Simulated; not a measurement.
# C2H5FOSi2: results and run times by method

C2H5FOSi2 (SMILES FC1=C[SiH2]O[SiH2]1) has 11 atoms, and is taken here as neutral and with spin multiplicity 1. A run at the CCSD(T)/def2-TZVPP level (278 basis functions) took 5.2 min, on 4 threads of a virtual AMD Turin. Every run below took under ten minutes.

Neighbour distances include: Si–O 1.65 to 1.66 Å, Si–C 1.86 to 1.89 Å, C–F 1.34 Å, C–C 1.33 Å. Single points, run with an electronic-structure code. Each run used 4 threads of a virtual AMD Turin.

| Method | Basis | Energy (hartree) | Correlation energy (hartree) | HOMO–LUMO gap (eV) | Dipole (D) | Wall time | Notes |
| --- | --- | --- | --- | --- | --- | --- | --- |
| LDA | def2-TZVPP (278 functions) | −829.24866 | – | 4.98 | – | 2.3 s |  |
| BLYP-D4 | def2-TZVPP (278 functions) | −833.42703 | – | 5.07 | – | 3.8 s |  |
| B97M-V | def2-TZVPP (278 functions) | −833.26205 | – | 5.53 | – | 11 s |  |
| r²SCAN-D4 | def2-TZVPP (278 functions) | −833.29308 | – | 5.48 | 0.53 | 7.0 s | also forces |
| HSE06-D4 | def2-TZVPP (278 functions) | −832.93259 | – | 6.44 | – | 5.5 s |  |
| PBE0-D4 | def2-TZVPP (278 functions) | −832.95800 | – | 7.22 | – | 5.5 s |  |
| r²SCAN0-D4 | def2-TZVPP (278 functions) | −833.25271 | – | 7.48 | – | 8.0 s |  |
| B2PLYP | def2-TZVPP (278 functions) | −833.05655 | – | – | – | 10 s | 14 frozen orbitals |
| MP2 | def2-QZVPP (518 functions) | −832.15504 | −1.10327 | – | – | 42 s | 14 frozen orbitals |
| RPA@PBE | def2-TZVPP (278 functions) | −832.60150 | −1.66203 | – | – | 8.0 s | 14 frozen orbitals |
| CCSD(T) | def2-TZVPP (278 functions) | −832.12501 | −1.10329 | – | – | 5.2 min | 14 frozen orbitals |

With matching settings and hardware, B2PLYP/def2-TZVPP took about 4.4 times as long as LDA/def2-TZVPP, RPA@PBE/def2-TZVPP about 3.5 times and CCSD(T)/def2-TZVPP about 140 times. No ratio to LDA/def2-TZVPP is drawn for r²SCAN-D4/def2-TZVPP or MP2/def2-QZVPP, since the runs differ in settings.

Times are wall-clock times, each measured once on a shared host, where other jobs can slow it. The program was a development build of December 2026, and later builds may differ in speed. Unless noted, its times include a search for a lower state from other starts. Results belong to these settings; their convergence is not shown here.
